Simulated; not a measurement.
# Timings for In11Ga5As5P11: PBEsol and HSE06

The system is a periodic cell of composition In11Ga5As5P11. A run at the HSE06+SOC level (64 atoms, 1×1×1 k mesh) took 13 min, on one NVIDIA H100 GPU and 4 threads of an AMD EPYC 7R13 (Zen 3).

Cell: 64 atoms, space group P1, edges of 11.614 Å, angles of 90°, 24.47 Å³ per atom. Single point with forces, populations and analysis of states, computed with an electronic-structure code. Settings: plane waves to 420 eV with fully relativistic PAW; a 1×1×1 k mesh; noncollinear spin. HSE06+SOC took 13 min on one NVIDIA H100 GPU and 4 threads of an AMD EPYC 7R13 (Zen 3). Result: gap 1.26 eV, largest force 0.118 eV/Å.

Starting cell: 64 atoms, space group P1, edges of 11.621 Å, angles of 90°, 24.52 Å³ per atom. Relaxation of the atoms and part of the cell, computed with an electronic-structure code. Further output: populations. Settings: plane waves to 420 eV with PAW; a 1×1×1 shifted k mesh; no spin polarisation; symmetry off. PBEsol took 23 s on one NVIDIA H100 GPU and 4 threads of an AMD EPYC 7R13 (Zen 3). Result: relaxed volume 24.47 Å³/atom, gap 1.39 eV.

The HSE06+SOC run was launched with `dft run in.yaml --threads 4 --pin off --max-ram 42750MiB --runs-dir r --events-out ev --progress --plain --backend cuda --devices 0, --max-vram 37GiB`.

Each time is the wall time of a single run on a shared host, where other jobs can slow it. Other jobs may have used the GPU too. The times of the program are those of a development build of December 2026. With spin, its times can include a search for a lower state. Gaps are read on the k mesh, which can miss the band edges. The results hold for the settings shown, and need not be converged.
